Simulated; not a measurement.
# What ωB97 and B3LYP cost for C4H10Si

C4H10Si (SMILES C[Si]C(C)C) has 15 atoms, and is taken here as neutral and with spin multiplicity 3, which need not be its ground state. A run at the B3LYP/def2-TZVP level (221 basis functions) finished in 6.5 s, on 4 threads of an Arm Neoverse V1. Every run below took under a minute.

Neighbour distances: Si–C 1.90 to 1.91 Å, C–C 1.52 to 1.54 Å, C–H 1.09 to 1.10 Å. Single point, run with an electronic-structure code. Settings: aug-cc-pVTZ (464 functions); restricted open-shell. ωB97 took 38 s on 4 threads of an Arm Neoverse V1. Result: energy −447.85394 hartree.

Another geometry was used too. Neighbour distances: Si–C 1.82 to 1.84 Å, C–C 1.46 to 1.47 Å, C–H 1.05 to 1.06 Å. The geometry need not be a minimum. Single point with forces, run with an electronic-structure code. Settings: def2-TZVP (221 functions); unrestricted. B3LYP took 6.5 s on 4 threads of an Arm Neoverse V1. Result: energy −447.90093 hartree, dipole 0.86 D.

The B3LYP/def2-TZVP run was launched with `dft run in.yaml --threads 4 --pin off --events-out ev --progress --plain --max-ram 10444MiB`.

Each time is the wall time of a single run on a host shared with other jobs, which makes it rough. The program was a development build of December 2026, and later builds may differ in speed. Unless noted, its times include a search for a lower state from other starts. The results hold for the settings shown, and need not be converged.
